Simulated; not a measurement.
# How long does CCSD(T) take for CHF2Si?

CHF2Si has 5 atoms, and is taken here as neutral and with spin multiplicity 2. A run at the CCSD(T)/def2-TZVPP level (149 basis functions) finished in 1.8 min, on 2 threads of an Arm Neoverse V2.

Neighbour distances: Si–F 1.62 Å, Si–C 1.88 Å, C–F 1.32 Å, C–H 1.09 Å. Single points, run with an electronic-structure code. Settings: def2-TZVPP (149 functions); unrestricted. Hardware for each run: 2 threads of an Arm Neoverse V2.
- PBE-D4: 4.0 s; energy −527.57611 hartree
- r²SCAN-D4: 9.5 s; energy −527.82533 hartree
- B3LYP-D4: 4.3 s; energy −527.98412 hartree
- PBE0-D4: 4.3 s; energy −527.59863 hartree
- ωB97M-V: 13 s; energy −527.87919 hartree
- CCSD(T) (8 frozen orbitals): 1.8 min; energy −527.12288 hartree, correlation energy −0.77737 hartree

No ratio to PBE-D4 is drawn for the higher levels, because of different settings or searches for a lower state.

The CCSD(T) run was launched with `dft run in.yaml --threads 2 --pin off --events-out ev --progress --plain --max-ram 4352MiB`.

Each time is the wall time of a single run on a host shared with other jobs, which makes it rough. The program was a development build of December 2026, and later builds may differ in speed. Unless noted, its times include a search for a lower state from other starts. Results belong to these settings; their convergence is not shown here.
